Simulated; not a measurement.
# Hf8CO14: results and run times by method

The system is a supercell of composition Hf8CO14 with a charge of +1 per cell. A run at the HSE06 level (23 atoms, 1×1×1 shifted k mesh) finished in 34 s, on one NVIDIA H100 GPU and 2 threads of an AMD EPYC 7R13 (Zen 3), building on an earlier run. Every run below took under a minute.

Cell: 23 atoms, edges of 7.471, 6.784 and 7.336 Å, angles of 63.8°, 65.7° and 61.7°, 12.35 Å³ per atom. Single points with forces, run with an electronic-structure code. Settings: a 1×1×1 shifted k mesh; spin-polarised; total moment held. Hardware for each run: one NVIDIA H100 GPU and 2 threads of an AMD EPYC 7R13 (Zen 3).
- PBE (plane waves to 550 eV with PAW (an earlier set)): 3.5 s; gap 1.26 eV, largest force 0.014 eV/Å, net moment 1.00 μB
- r²SCAN (plane waves to 500 eV with PAW (an earlier set)): 4.3 s; gap 1.96 eV, largest force 0.291 eV/Å, net moment 1.00 μB
- HSE06 (plane waves to 420 eV with PAW (an earlier set); started from an earlier run; also populations, field gradients and analysis of states): 34 s; gap 2.78 eV, largest force 0.425 eV/Å, net moment 1.00 μB

No ratio to PBE is drawn for r²SCAN or HSE06, since the runs differ in settings. At one k point in this cell, the results of HSE06 may be off.

Times are wall-clock times, each measured once on a host shared with other jobs, which makes it rough. Other jobs may have used the GPU too. The program was a development build of December 2026, and later builds may differ in speed. With spin, its times can include a search for a lower state. Gaps lie between the cell's highest filled and lowest empty level on the k mesh. The 1×1×1 mesh is coarse, and a denser one would cost more. The results hold for the settings shown, and need not be converged.
